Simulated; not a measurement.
# What PBE and CCSD(T) cost for C2H2SSi

C2H2SSi has 6 atoms, and is taken here as neutral and with spin multiplicity 1. A run at the CCSD(T)/def2-TZVPP level (174 basis functions) finished in 27 s, on 2 threads of an Arm Neoverse V2.

Neighbour distances include: C–S 1.70 to 2.02 Å, Si–C 1.80 Å, C–C 1.31 Å, Si–H 1.52 Å. Single points, run with an electronic-structure code. Settings: def2-TZVPP (174 functions). Each run used 2 threads of an Arm Neoverse V2.
- PBE-D4: 1.7 s; energy −764.60597 hartree
- r²SCAN-D4: 3.7 s; energy −764.91009 hartree
- B3LYP-D4: 2.3 s; energy −765.05729 hartree
- PBE0-D4: 2.2 s; energy −764.65469 hartree, HOMO–LUMO gap 3.25 eV
- ωB97M-V: 8.0 s; energy −764.93383 hartree
- CCSD(T) (12 frozen orbitals): 27 s; energy −763.91024 hartree, correlation energy −0.65383 hartree

On like hardware and at like settings, r²SCAN-D4 took about 2.2 times as long as PBE-D4, ωB97M-V about 4.7 times and CCSD(T) about 16 times.

The CCSD(T) run was launched with `dft run in.yaml --threads 2 --pin off --events-out ev --progress --plain --max-ram 4352MiB`.

Times are wall-clock times, each measured once on a host shared with other jobs, which makes it rough. The program was a development build of December 2026, and later builds may differ in speed. Unless noted, its times include a search for a lower state from other starts. The results hold for the settings shown, and need not be converged.
